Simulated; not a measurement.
# BSiH3Cl at 6 levels of theory: results, times and hardware

BSiH3Cl has 6 atoms, and is taken here as neutral and with spin multiplicity 2. A run at the CCSD(T)/def2-TZVPP level (157 basis functions) needed 34 s, on 2 threads of an Intel Xeon Platinum 8488C (Sapphire Rapids). Every run below took under a minute.

Neighbour distances: Si–Cl 2.06 Å, B–Si 1.96 Å, B–H 1.19 to 1.29 Å. Single points, run with an electronic-structure code. Settings: def2-TZVPP (157 functions); unrestricted. Hardware for each run: 2 threads of an Intel Xeon Platinum 8488C (Sapphire Rapids).
- PBE-D4: 1.7 s; energy −775.96857 hartree
- r²SCAN-D4: 3.8 s; energy −776.27113 hartree
- B3LYP-D4: 2.7 s; energy −776.39455 hartree
- PBE0-D4: 2.7 s; energy −776.03707 hartree
- ωB97M-V: 7.0 s; energy −776.27659 hartree
- CCSD(T) (11 frozen orbitals): 34 s; energy −775.32924 hartree, correlation energy −0.47144 hartree

No ratio to PBE-D4 is drawn for the higher levels, because of different settings or searches for a lower state.

The CCSD(T) run was launched with `dft run in.yaml --threads 2 --pin off --events-out ev --progress --plain --max-ram 4352MiB`.

Times are wall-clock times, each measured once on a shared host, where other jobs can slow it. The program was a development build of December 2026, and later builds may differ in speed. Unless noted, its times include a search for a lower state from other starts. The results hold for the settings shown, and need not be converged.
